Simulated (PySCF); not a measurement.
# Timings for C4H11FGe: CAM-B3LYP and PBE0

C4H11FGe (SMILES C[C](C)(C)[GeH2][F]) has 17 atoms, and is taken here as neutral and with spin multiplicity 1. A TDDFT calculation at the PBE0/def2-SVPD level (229 basis functions) finished in 43 s in PySCF, on 1 thread of an Arm Neoverse V2. Every run below took under five minutes.

Neighbour distances include: Ge–F 1.76 Å, Ge–C 2.02 Å, C–C 1.52 to 1.53 Å, Ge–H 1.52 Å. TDDFT calculation with polarisability, computed with PySCF 2.14.0 (with in-house routines). Settings: def2-SVPD (229 functions); density fitting. PBE0 (6 singlets and 2 triplets) took 43 s on 1 thread of an Arm Neoverse V2. Result: lowest singlet excitation 6.66 eV, HOMO–LUMO gap 7.97 eV.

Another geometry was used too. Neighbour distances include: Ge–F 1.75 Å, Ge–C 1.97 Å, C–C 1.53 Å, Ge–H 1.54 Å. TDDFT calculation with polarisability, computed with PySCF 2.14.0 (with in-house routines). Settings: def2-SVPD (229 functions); density fitting; continuum solvent, acetonitrile. CAM-B3LYP (6 singlets) took 2.0 min on 1 thread of an Intel Xeon at 2.5 GHz. Result: lowest singlet excitation 6.81 eV, HOMO–LUMO gap 10.04 eV.

Each time is the wall time of a single run on a host shared with other jobs, which makes it rough. Results belong to these settings; their convergence is not shown here.
